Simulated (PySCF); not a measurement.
Timings for C6H14P2: CAM-B3LYP and PBE0

C6H14P2 (SMILES C=CCP(C)(P)=CC) has 22 atoms, and is taken here as neutral and with spin multiplicity 1. An NMR calculation at the PBE0/pcSseg-1 level (220 basis functions) finished in 47 s in PySCF, on 1 thread of an Arm Neoverse V1. Every run below took under five minutes.

Neighbour distances include: P–P 2.32 Å, C–P 1.68 to 1.84 Å, C–C 1.33 to 1.50 Å, P–H 1.43 Å. NMR calculations, run with PySCF 2.14.0 (with in-house routines). Settings: pcSseg-1 (220 functions); density fitting. Hardware for each run: 1 thread of an Arm Neoverse V1.

Method     Mean C shielding (ppm)  Mean H shielding (ppm)  HOMO–LUMO gap (eV)  Wall time  Notes
CAM-B3LYP  121.1                   28.79                   6.86                60 s
PBE0       123.5                   28.56                   4.79                47 s       continuum solvent, chloroform

No cost ratio is given, since the runs differ in settings.

Times are wall-clock times, each measured once on a shared host, where other jobs can slow it. Results belong to these settings; their convergence is not shown here.
